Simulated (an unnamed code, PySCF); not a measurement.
# What r²SCAN and CCSD(T) cost for C7H7OP

C7H7OP (SMILES Cc1cc(C=O)ccp1) has 16 atoms, and is taken here as neutral and with spin multiplicity 1. A run at the CCSD(T)/def2-SVP level (165 basis functions) needed 2.2 min in the unnamed code, on 2 threads of an Arm Neoverse V2.

Neighbour distances: C–P 1.74 to 1.76 Å, C–O 1.21 Å, C–C 1.39 to 1.51 Å, C–H 1.10 to 1.12 Å. Single points, computed with the unnamed code. Hardware for each run: 2 threads of an Arm Neoverse V2.
- MP2 (def2-TZVPP, 388 functions; 13 frozen orbitals): 32 s; energy −686.35918 hartree, correlation energy −1.48923 hartree
- CCSD(T) (def2-SVP, 165 functions; 13 frozen orbitals): 2.2 min; energy −685.69289 hartree, correlation energy −1.32431 hartree

No cost ratio is given, since the runs differ in settings.

Another geometry was used too. Neighbour distances: C–P 1.74 to 1.75 Å, C–O 1.21 Å, C–C 1.37 to 1.50 Å, C–H 1.08 to 1.11 Å. NMR calculation with field gradients, a triplet excitation and fields on a grid, computed with PySCF 2.14.0 (with in-house routines). Settings: pcSseg-1 (195 functions); density fitting; PBE0. Result: mean C shielding 45.5 ppm, mean H shielding 25.17 ppm, HOMO–LUMO gap 4.88 eV.

Neighbour distances: C–P 1.74 to 1.75 Å, C–O 1.21 Å, C–C 1.37 to 1.50 Å, C–H 1.08 to 1.11 Å. Single point, run with the unnamed code. Settings: def2-SVP (165 functions); no search from other starts. r²SCAN-D4 took 4.8 s on 2 threads of an Arm Neoverse V2. Result: energy −686.94046 hartree.

The CCSD(T)/def2-SVP run was launched with `dft run input.yaml --threads 2 --pin off --max-ram 5220MiB --events-out events.jsonl --progress --plain --runs-dir runs`.

Each time is the wall time of a single run on a shared host, where other jobs can slow it. The unnamed code was a development build of December 2026, and later builds may differ in speed. Unless noted, its times include a search for a lower state from other starts. Results belong to these settings; their convergence is not shown here.
